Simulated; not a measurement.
# Timings for B4Cl: PBE, CCSD(T) and more

B4Cl has 5 atoms, and is taken here with a charge of +1 and with spin multiplicity 1. A run at the CCSD(T)/def2-TZVPP level (166 basis functions) finished in 6.5 s, on 4 threads of an Intel Xeon 6975P-C (Granite Rapids), building on an earlier run. Every run below took under ten seconds.

Neighbour distances: B–Cl 1.63 Å, B–B 1.52 to 1.62 Å. Single points, run with an electronic-structure code. Settings: no search from other starts; started from an earlier run. Each run used 4 threads of an Intel Xeon 6975P-C (Granite Rapids).

| Method | Basis | Energy (hartree) | Correlation energy (hartree) | HOMO–LUMO gap (eV) | Wall time | Notes |
| --- | --- | --- | --- | --- | --- | --- |
| PBE-D4 | def2-TZVP (161 functions) | −558.80985 | – | 1.81 | 0.65 s | also forces |
| B97M-V | def2-TZVP (161 functions) | −559.08774 | – | 2.31 | 1.6 s |  |
| r²SCAN-D4 | def2-TZVP (161 functions) | −559.04846 | – | 2.16 | 0.95 s |  |
| PBE0-D4 | def2-TZVP (161 functions) | −558.84863 | – | 3.69 | 0.90 s |  |
| ωB97X-V | def2-TZVP (161 functions) | −559.03427 | – | 8.07 | 1.7 s |  |
| B2PLYP | def2-TZVP (161 functions) | −558.91715 | – | – | 1.4 s | 9 frozen orbitals |
| MP2 | def2-TZVP (161 functions) | −558.30958 | −0.52971 | – | 0.90 s | 9 frozen orbitals |
| CCSD(T) | def2-TZVPP (166 functions) | −558.38468 | −0.60479 | – | 6.5 s | 9 frozen orbitals |

No ratio to PBE-D4/def2-TZVP is drawn for the higher levels, since the runs differ in settings.

The CCSD(T)/def2-TZVPP run was launched with `dft run in.yaml --threads 4 --pin off --events-out ev --progress --plain --max-ram 4787MiB`.

Each time is the wall time of a single run on a host shared with other jobs, which makes it rough. The times of the program are those of a development build of December 2026. The results hold for the settings shown, and need not be converged.
